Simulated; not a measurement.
# How long does MP2 take for NaSiNHOF?

NaSiNHOF has 6 atoms, and is taken here as neutral and with spin multiplicity 1. A run at the MP2/def2-TZVPP level (181 basis functions) took 13 s, on 1 thread of an Intel Xeon at 2.5 GHz (Skylake/Cascade Lake).

Neighbour distances include: Na–Si 2.65 Å, Si–F 1.62 Å, Si–O 1.57 Å, Si–N 1.63 Å. Single points, run with an electronic-structure code. Each one ran with 1 thread of an Intel Xeon at 2.5 GHz (Skylake/Cascade Lake).

| Method | Basis | Energy (hartree) | Correlation energy (hartree) | HOMO–LUMO gap (eV) | Dipole (D) | Wall time | Notes |
| --- | --- | --- | --- | --- | --- | --- | --- |
| PBE0 | def2-TZVPD (204 functions) | −682.01917 | – | 5.49 | 5.98 | 23 s | also forces |
| MP2 | def2-TZVPP (181 functions) | −681.37033 | −0.98274 | – | – | 13 s | 9 frozen orbitals |
| CCSD(T) | def2-SVP (80 functions) | −680.57718 | −0.66138 | – | – | 13 s | 9 frozen orbitals |

No ratio to PBE0/def2-TZVPD is drawn for MP2/def2-TZVPP or CCSD(T)/def2-SVP, since the runs differ in settings.

Another geometry was used too. Neighbour distances include: Na–Si 2.61 Å, Si–F 1.60 Å, Si–O 1.53 Å, Si–N 1.64 Å. Single point, run with an electronic-structure code. Settings: def2-SVP (80 functions); no search from other starts. r²SCAN-D4 took 5.1 s on 1 thread of an Intel Xeon at 2.5 GHz (Skylake/Cascade Lake). Result: energy −681.85358 hartree.

The MP2/def2-TZVPP run was launched with `dft run input.yaml --threads 1 --pin off --max-ram 2610MiB --events-out events.jsonl --progress --plain --runs-dir runs`.

Each time is the wall time of a single run on a host shared with other jobs, which makes it rough. The times of the program are those of a development build of December 2026. Unless noted, its times include a search for a lower state from other starts. Results belong to these settings; their convergence is not shown here.
